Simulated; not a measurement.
# Timings for OsO2: PBE, CCSD(T) and more

OsO2 has 3 atoms, and is taken here as neutral and with spin multiplicity 1. A run at the CCSD(T)/def2-TZVPP level (118 basis functions) took 15 s, on 4 threads of an AMD EPYC 7R43 (Zen 3), building on an earlier run. Every run below took under a minute.

Neighbour distances: Os–O 1.68 Å. Single points, run with an electronic-structure code. Settings: no search from other starts; core potential; started from an earlier run. Each run used 4 threads of an AMD EPYC 7R43 (Zen 3).

| Method | Basis | Energy (hartree) | Correlation energy (hartree) | HOMO–LUMO gap (eV) | Wall time | Notes |
| --- | --- | --- | --- | --- | --- | --- |
| PBE-D4 | def2-TZVP (102 functions) | −241.07128 | – | 0.11 | 1.2 s |  |
| B97M-V | def2-TZVP (102 functions) | −241.08711 | – | 0.66 | 3.2 s |  |
| r²SCAN-D4 | def2-TZVP (102 functions) | −241.12757 | – | 0.54 | 2.3 s |  |
| B3LYP-D4 | def2-TZVP (102 functions) | −241.17592 | – | 1.99 | 1.5 s |  |
| HSE06-D4 | def2-TZVP (102 functions) | −240.95977 | – | 1.68 | 2.0 s |  |
| r²SCAN0-D4 | def2-TZVP (102 functions) | −241.00193 | – | 2.79 | 2.5 s |  |
| MP2 | def2-TZVP (102 functions) | −240.50485 | −0.99239 | – | 2.3 s | 2 frozen orbitals |
| RPA@PBE | def2-TZVP (102 functions) | −240.78710 | −1.34516 | – | 8.0 s | 2 frozen orbitals |
| CCSD(T) | def2-TZVPP (118 functions) | −240.60428 | −1.08125 | – | 15 s | 2 frozen orbitals |

No ratio to PBE-D4/def2-TZVP is drawn for the higher levels, because of different settings or a start from an earlier run.

The CCSD(T)/def2-TZVPP run was launched with `dft run in.yaml --threads 4 --pin off --events-out ev --progress --plain --max-ram 3916MiB`.

Times are wall-clock times, each measured once on a shared host, where other jobs can slow it. The program was a development build of December 2026, and later builds may differ in speed. The results hold for the settings shown, and need not be converged.
